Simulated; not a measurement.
# C5H3N3S at 2 levels of theory: results, times and hardware

C5H3N3S (SMILES N#CC(=N)c1cncs1) has 12 atoms, and is taken here as neutral and with spin multiplicity 1. A run at the r²SCAN-D4/def2-SVP level (145 basis functions) finished in 2.1 s, on 4 threads of an Arm Neoverse V1. Every run below took under ten seconds.

Neighbour distances include: C–S 1.73 to 1.74 Å, C–N 1.15 to 1.34 Å, C–C 1.38 to 1.45 Å, N–H 1.02 Å. Single points, computed with an electronic-structure code. Hardware for each run: 4 threads of an Arm Neoverse V1.

| Method | Basis | Energy (hartree) | Wall time | Notes |
| --- | --- | --- | --- | --- |
| r²SCAN-D4 | def2-SVP (145 functions) | −754.11959 | 2.1 s | no search from other starts |
| HF | STO-3G (52 functions) | −743.07733 | 0.22 s |  |

No cost ratio is given, since the runs differ in settings.

The r²SCAN-D4/def2-SVP run was launched with `dft run input.yaml --threads 4 --pin off --max-ram 7830MiB --events-out events.jsonl --progress --plain --runs-dir runs`.

Each time is the wall time of a single run on a host shared with other jobs, which makes it rough. The times of the program are those of a development build of December 2026. Unless noted, its times include a search for a lower state from other starts. Results belong to these settings; their convergence is not shown here.
